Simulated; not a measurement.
How long does CCSD(T) take for CB6?

CB6 has 7 atoms, and is taken here as neutral and with spin multiplicity 1. A run at the CCSD(T)/def2-TZVPP level (217 basis functions) took 16 s, on 4 threads of an AMD EPYC 9R45 (Zen 5), building on an earlier run. Every run below took under a minute.

Neighbour distances: B–C 1.39 to 1.42 Å, B–B 1.51 to 1.96 Å. Single points, computed with an electronic-structure code. Settings: no search from other starts. Each one ran with 4 threads of an AMD EPYC 9R45 (Zen 5).

Method     Basis                       Energy (hartree)  Correlation energy (hartree)  HOMO–LUMO gap (eV)  Dipole (D)  Wall time  Notes
PBE-D4     def2-TZVP (217 functions)   −186.71054        –                             1.54                1.32        0.75 s     started from an earlier run; also forces
B97M-V     def2-TZVP (217 functions)   −187.07434        –                             1.80                –           1.9 s      started from an earlier run
r²SCAN-D4  def2-TZVP (217 functions)   −186.86171        –                             1.72                –           1.1 s      started from an earlier run
HF         6-31G (63 functions)        −185.54675        –                             8.19                –           0.15 s
B3LYP-D4   6-31G (63 functions)        −186.88140        –                             2.87                –           0.35 s
PBE0-D4    def2-TZVP (217 functions)   −186.72215        –                             3.12                –           1.1 s      started from an earlier run
PBE-QIDH   def2-TZVP (217 functions)   −186.66682        –                             –                   –           1.6 s      7 frozen orbitals; started from an earlier run
MP2        def2-TZVP (217 functions)   −186.40376        −0.71041                      –                   –           1.2 s      7 frozen orbitals; started from an earlier run
RPA@PBE    def2-TZVP (217 functions)   −186.79620        −1.16296                      –                   –           1.5 s      7 frozen orbitals; started from an earlier run
CCSD(T)    def2-TZVPP (217 functions)  −186.47549        −0.78214                      –                   –           16 s       7 frozen orbitals; started from an earlier run

No ratio to PBE-D4/def2-TZVP is drawn for the higher levels, since the runs differ in settings.

The CCSD(T)/def2-TZVPP run was launched with:
    dft run in.yaml --threads 4 --pin off --events-out ev --progress --plain --max-ram 4787MiB

Each time is the wall time of a single run on a shared host, where other jobs can slow it. The program was a development build of December 2026, and later builds may differ in speed. The results hold for the settings shown, and need not be converged.
